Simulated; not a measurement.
# How long does B2PLYP take for Mo2?

Mo2 has 2 atoms, and is taken here with a charge of +1 and with spin multiplicity 6, which need not be its ground state. A run at the B2PLYP/def2-QZVPP level (162 basis functions) took 11 s, on one NVIDIA H100 GPU and 2 threads of an AMD EPYC 7R13 (Zen 3).

Neighbour distances: Mo–Mo 2.16 Å. Single points, run with an electronic-structure code. Settings: unrestricted; core potential.

| Method | Basis | Energy (hartree) | Correlation energy (hartree) | Wall time | Hardware | Notes |
| --- | --- | --- | --- | --- | --- | --- |
| PBE | def2-SVP (62 functions) | −136.04203 | – | 10 s | 1 thread, AMD EPYC 7R13 (Zen 3) |  |
| revPBE | def2-SVP (62 functions) | −136.11176 | – | 11 s | 1 thread, AMD EPYC 7R13 (Zen 3) |  |
| r²SCAN | def2-SVP (62 functions) | −136.04452 | – | 15 s | 1 thread, AMD EPYC 7R13 (Zen 3) | also forces |
| HF | def2-SVP (62 functions) | −134.70310 | – | 7.5 s | 1 thread, AMD EPYC 7R13 (Zen 3) |  |
| B3LYP | def2-SVP (62 functions) | −136.01854 | – | 3.1 s | 1 thread, AMD EPYC 7R13 (Zen 3) |  |
| PBE0 | def2-SVP (62 functions) | −135.95207 | – | 3.8 s | 1 thread, AMD EPYC 7R13 (Zen 3) | also forces |
| ωB97M-V | def2-SVP (62 functions) | −135.75984 | – | 19 s | 1 thread, AMD EPYC 7R13 (Zen 3) | also forces |
| B2PLYP | def2-SVP (62 functions) | −135.62065 | – | 18 s | 1 thread, AMD EPYC 7R13 (Zen 3) | 8 frozen orbitals |
| B2PLYP | def2-QZVPP (162 functions) | −135.69900 | – | 11 s | 1 × NVIDIA H100 + 2 threads, AMD EPYC 7R13 (Zen 3) | 8 frozen orbitals |
| RPA@PBE | def2-SVP (62 functions) | −135.09620 | −0.46302 | 16 s | 1 thread, AMD EPYC 7R13 (Zen 3) | 8 frozen orbitals |

No ratio to PBE/def2-SVP is drawn for the higher levels, because of different hardware or settings or searches for a lower state. ⟨S²⟩ of the unrestricted determinant reaches 10.39, against 8.75 for a pure spin state.

The B2PLYP/def2-QZVPP run was launched with `dft run in.yaml --threads 2 --pin off --events-out ev --progress --plain --max-ram 15360MiB --backend cuda --devices 0, --max-vram 18GiB`.

Times are wall-clock times, each measured once on a host shared with other jobs, which makes it rough. Other jobs may have used the GPU too. The program was a development build of December 2026, and later builds may differ in speed. Unless noted, its times include a search for a lower state from other starts. Results belong to these settings; their convergence is not shown here.
